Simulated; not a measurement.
# The cost of calculations on Al48BiHO71

The system is a supercell of composition Al48BiHO71 with a charge of −1 per cell. A run at the HSE06 level (121 atoms, 1×1×1 shifted k mesh) took 1.9 min, on one NVIDIA H100 GPU and 4 threads of an AMD EPYC 7R13 (Zen 3). Every run below took under five minutes.

Cell: 121 atoms, edges of 9.548, 9.548 and 13.014 Å, angles of 90°, 90° and 120°, 8.49 Å³ per atom. Single points with forces, populations and analysis of states, computed with an electronic-structure code. Settings: a 1×1×1 shifted k mesh; spin-polarised; symmetry off. Hardware for each run: one NVIDIA H100 GPU and 4 threads of an AMD EPYC 7R13 (Zen 3).

| Method | Basis | Gap (eV) | Largest force (eV/Å) | Net moment (μB) | Wall time | Notes |
| --- | --- | --- | --- | --- | --- | --- |
| PBE | PAW, 420 eV | 0.55 | 0.111 | 1.00 | 8.6 s |  |
| r²SCAN | PAW, 500 eV | 0.98 | 0.209 | 1.00 | 14 s |  |
| HSE06 | PAW, 420 eV | 1.50 | 0.195 | 1.00 | 1.9 min | also fields on a grid |

No ratio to PBE is drawn for r²SCAN or HSE06, since the runs differ in settings. From PBE to HSE06 the gap goes from 0.55 to 1.50 eV.

The HSE06 run was launched with `dft run in.yaml --threads 4 --pin off --max-ram 61750MiB --runs-dir r --events-out ev --progress --plain --backend cuda --devices 0, --max-vram 37GiB`.

Times are wall-clock times, each measured once on a shared host, where other jobs can slow it. Other jobs may have used the GPU too. The program was a development build of December 2026, and later builds may differ in speed. With spin, its times can include a search for a lower state. Gaps lie between the cell's highest filled and lowest empty level on the k mesh. The 1×1×1 mesh is coarse, and a denser one would cost more. Results belong to these settings; their convergence is not shown here.
